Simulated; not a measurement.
# What HF and r²SCAN cost for C2H6Ca

C2H6Ca has 9 atoms, and is taken here as neutral and with spin multiplicity 1. A run at the r²SCAN-D4/def2-SVP level (82 basis functions) needed 1.4 s, on 2 threads of an Arm Neoverse V1. Every run below took under ten seconds.

Neighbour distances: Ca–C 2.95 to 3.10 Å, C–C 1.20 Å, Ca–H 1.76 Å, C–H 1.06 Å. No bond of normal length joins C2H4Ca, H and H, which come within 0.82 Å. Single points, computed with an electronic-structure code. Hardware for each run: 2 threads of an Arm Neoverse V1.

| Method | Basis | Energy (hartree) | Wall time | Notes |
| --- | --- | --- | --- | --- |
| r²SCAN-D4 | def2-SVP (82 functions) | −756.96320 | 1.4 s | no search from other starts |
| HF | STO-3G (29 functions) | −747.96089 | 0.12 s |  |

No cost ratio is given, since the runs differ in settings.

The r²SCAN-D4/def2-SVP run was launched with `dft run input.yaml --threads 2 --pin off --max-ram 4350MiB --events-out events.jsonl --progress --plain --runs-dir runs`.

Each time is the wall time of a single run on a host shared with other jobs, which makes it rough. The times of the program are those of a development build of December 2026. Unless noted, its times include a search for a lower state from other starts. Results belong to these settings; their convergence is not shown here.
